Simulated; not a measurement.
# C4H10F2Si at 3 levels of theory: results, times and hardware

C4H10F2Si has 17 atoms, and is taken here as neutral and with spin multiplicity 3, which need not be its ground state. A run at the PBE0-D4/def2-TZVP level (283 basis functions) finished in 67 s, on 4 threads of an Intel Xeon at 2.5 GHz.

Neighbour distances: Si–F 1.63 Å, Si–C 1.86 Å, C–C 1.53 Å, C–H 1.10 Å. Single points, run with an electronic-structure code. Settings: def2-TZVP (283 functions); unrestricted; no search from other starts. Each one ran with 4 threads of an Intel Xeon at 2.5 GHz.

| Method | Energy (hartree) | Wall time | Notes |
| --- | --- | --- | --- |
| PBE-D4 | −647.13231 | 14 s | started from an earlier run |
| r²SCAN-D4 | −647.46991 | 25 s | started from an earlier run |
| PBE0-D4 | −647.16400 | 67 s |  |

No ratio to PBE-D4 is drawn for r²SCAN-D4 or PBE0-D4, because of different settings or a start from an earlier run.

The PBE0-D4 run was launched with `dft run in.yaml --threads 4 --pin off --events-out ev --progress --plain --max-ram 4787MiB`.

Times are wall-clock times, each measured once on a host shared with other jobs, which makes it rough. The times of the program are those of a development build of December 2026. Results belong to these settings; their convergence is not shown here.
